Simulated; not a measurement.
# How long does r²SCAN take for NiSe2?

The system is a crystal of composition NiSe2. A run at the r²SCAN level (3 atoms, 6×6×6 k mesh) took 7.9 s, on 4 threads of an Arm Neoverse V2. Every run below took under ten seconds.

Cell: 3 atoms, space group R-3m, edges of 5.826 Å, angles of 35°, 19.32 Å³ per atom. Single points with bands on a path and Wannier functions, run with an electronic-structure code. Settings: a 6×6×6 k mesh; no spin polarisation. Each run used 4 threads of an Arm Neoverse V2.
- PBE (plane waves to 420 eV with PAW): 4.2 s; no gap
- r²SCAN (plane waves to 500 eV with PAW; also fields on a grid): 7.9 s; no gap

No cost ratio is given, since the runs differ in settings.

The r²SCAN run was launched with `dft run input.yaml --threads 4 --pin off --max-ram 3686MiB --backend cpu --events-out ev --progress --plain --runs-dir out`.

Times are wall-clock times, each measured once on a shared host, where other jobs can slow it. The program was a development build of December 2026, and later builds may differ in speed. The results hold for the settings shown, and need not be converged.
